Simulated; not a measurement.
CH7BSSi2: results and run times by method

CH7BSSi2 has 12 atoms, and is taken here as neutral and with spin multiplicity 1. A run at the CCSD(T)/def2-TZVPP level (286 basis functions) needed 2.8 min, on 4 threads of an Arm Neoverse V1. Every run below took under five minutes.

Neighbour distances include: Si–S 2.17 to 2.28 Å, Si–Si 2.72 Å, B–S 2.05 Å, Si–C 1.87 to 1.88 Å. Single points, run with an electronic-structure code. Hardware for each run: 4 threads of an Arm Neoverse V1.

Method     Basis                       Energy (hartree)  Correlation energy (hartree)  HOMO–LUMO gap (eV)  Dipole (D)  Wall time  Notes
PBE-D4     def2-TZVPP (286 functions)  −1043.87298       –                             4.09                2.92        3.5 s      also forces
r²SCAN-D4  def2-TZVPP (286 functions)  −1044.31620       –                             4.55                3.00        7.0 s      also forces
PBE0-D4    def2-TZVPP (286 functions)  −1043.97826       –                             5.94                –           4.4 s
ωB97M-V    def2-TZVPP (286 functions)  −1044.32666       –                             9.70                3.06        16 s       also forces
ωB97X-V    def2-TZVPP (286 functions)  −1044.26577       –                             10.10               –           11 s
B2PLYP     def2-TZVPP (286 functions)  −1043.99097       –                             –                   –           7.5 s      17 frozen orbitals
MP2        def2-QZVPP (534 functions)  −1042.88953       −0.76008                      –                   –           32 s       17 frozen orbitals
CCSD(T)    def2-TZVPP (286 functions)  −1042.90253       −0.80466                      –                   –           2.8 min    17 frozen orbitals

At the same numerical settings on the same kind of machine, r²SCAN-D4/def2-TZVPP took about 2.0 times as long as PBE-D4/def2-TZVPP, and ωB97M-V/def2-TZVPP about 4.6 times. No ratio to PBE-D4/def2-TZVPP is drawn for the other higher levels, since the runs differ in settings.

The CCSD(T)/def2-TZVPP run was launched with:
    dft run in.yaml --threads 4 --pin off --events-out ev --progress --plain --max-ram 10444MiB

Each time is the wall time of a single run on a shared host, where other jobs can slow it. The program was a development build of December 2026, and later builds may differ in speed. Unless noted, its times include a search for a lower state from other starts. The results hold for the settings shown, and need not be converged.
